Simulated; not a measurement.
# The cost of calculations on CdGa15N16

The system is a supercell of composition CdGa15N16. A run at the HSE06 level (32 atoms, 1×1×1 shifted k mesh) needed 48 s, on 8 threads of an Intel Xeon 6975P-C (Granite Rapids), building on an earlier run. Every run below took under a minute.

Cell: 32 atoms, edges of 6.437, 6.437 and 10.487 Å, angles of 90°, 90° and 120°, 11.76 Å³ per atom. Single points with forces, run with an electronic-structure code. Settings: a 1×1×1 shifted k mesh; spin-polarised; total moment held. Hardware for each run: 8 threads of an Intel Xeon 6975P-C (Granite Rapids).

| Method | Basis | Gap (eV) | Largest force (eV/Å) | Net moment (μB) | Wall time | Notes |
| --- | --- | --- | --- | --- | --- | --- |
| LDA | PAW (an earlier set), 420 eV | 0.17 | 0.112 | 1.00 | 2.8 s |  |
| PBE | PAW (an earlier set), 550 eV | 0.25 | 0.030 | 1.00 | 3.9 s |  |
| r²SCAN | PAW (an earlier set), 500 eV | 0.48 | 0.202 | 1.00 | 5.5 s |  |
| HSE06 | PAW (an earlier set), 420 eV | 1.32 | 0.344 | 1.00 | 48 s | started from an earlier run; also populations, field gradients and analysis of states |

No ratio to PBE is drawn for r²SCAN or HSE06, since the runs differ in settings. The gap is 1.15 eV wider with HSE06 than with LDA. At one k point in this cell, the results of HSE06 may be off.

The HSE06 run was launched with `dft run input.yaml --threads 8 --pin off --max-ram 18841MiB --backend cpu --events-out ev --progress --plain --runs-dir out`.

Times are wall-clock times, each measured once on a host shared with other jobs, which makes it rough. The times of the program are those of a development build of December 2026. With spin, its times can include a search for a lower state. Gaps lie between the cell's highest filled and lowest empty level on the k mesh. The 1×1×1 mesh is coarse, and a denser one would cost more. Results belong to these settings; their convergence is not shown here.
